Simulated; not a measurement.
# Timings for CH4OSZn: LDA, CCSD(T) and more

CH4OSZn has 8 atoms, and is taken here as neutral and with spin multiplicity 1. A run at the CCSD(T)/def2-TZVPP level (224 basis functions) took 40 s, on 4 threads of an Intel Xeon Platinum 8581C (Emerald Rapids). Every run below took under a minute.

Neighbour distances include: Zn–S 2.78 Å, Zn–O 1.83 Å, C–S 1.86 Å, C–O 1.36 Å. Single points, computed with an electronic-structure code. Hardware for each run: 4 threads of an Intel Xeon Platinum 8581C (Emerald Rapids).

| Method | Basis | Energy (hartree) | Correlation energy (hartree) | HOMO–LUMO gap (eV) | Dipole (D) | Wall time | Notes |
| --- | --- | --- | --- | --- | --- | --- | --- |
| LDA | def2-TZVPP (224 functions) | −2288.21218 | – | 4.72 | – | 0.80 s |  |
| BLYP-D4 | def2-TZVPP (224 functions) | −2293.44977 | – | 4.71 | – | 1.1 s |  |
| B97M-V | def2-TZVPP (224 functions) | −2292.90696 | – | 5.30 | – | 3.6 s |  |
| r²SCAN-D4 | def2-TZVPP (224 functions) | −2293.28706 | – | 5.36 | 1.05 | 2.3 s | also forces |
| CAM-B3LYP-D4 | def2-TZVPP (224 functions) | −2293.46675 | – | 9.27 | – | 2.0 s |  |
| HSE06-D4 | def2-TZVPP (224 functions) | −2292.85804 | – | 6.27 | – | 1.9 s |  |
| PBE0-D4 | def2-TZVPP (224 functions) | −2292.87315 | – | 7.04 | – | 1.6 s |  |
| B2PLYP | def2-TZVPP (224 functions) | −2292.89126 | – | – | – | 2.8 s | 16 frozen orbitals |
| MP2 | def2-QZVPP (404 functions) | −2291.69067 | −1.18607 | – | – | 10 s | 16 frozen orbitals |
| RPA@PBE | def2-TZVPP (224 functions) | −2291.97652 | −1.61283 | – | – | 2.4 s | 16 frozen orbitals |
| CCSD(T) | def2-TZVPP (224 functions) | −2291.57337 | −1.12769 | – | – | 40 s | 16 frozen orbitals |

On like hardware and at like settings, B2PLYP/def2-TZVPP took about 2.6 times as long as BLYP-D4/def2-TZVPP, RPA@PBE/def2-TZVPP about 2.2 times and CCSD(T)/def2-TZVPP about 36 times. No ratio to BLYP-D4/def2-TZVPP is drawn for r²SCAN-D4/def2-TZVPP or MP2/def2-QZVPP, since the runs differ in settings.

The CCSD(T)/def2-TZVPP run was launched with `dft run in.yaml --threads 4 --pin off --events-out ev --progress --plain --max-ram 10444MiB`.

Each time is the wall time of a single run on a shared host, where other jobs can slow it. The program was a development build of December 2026, and later builds may differ in speed. Unless noted, its times include a search for a lower state from other starts. The results hold for the settings shown, and need not be converged.
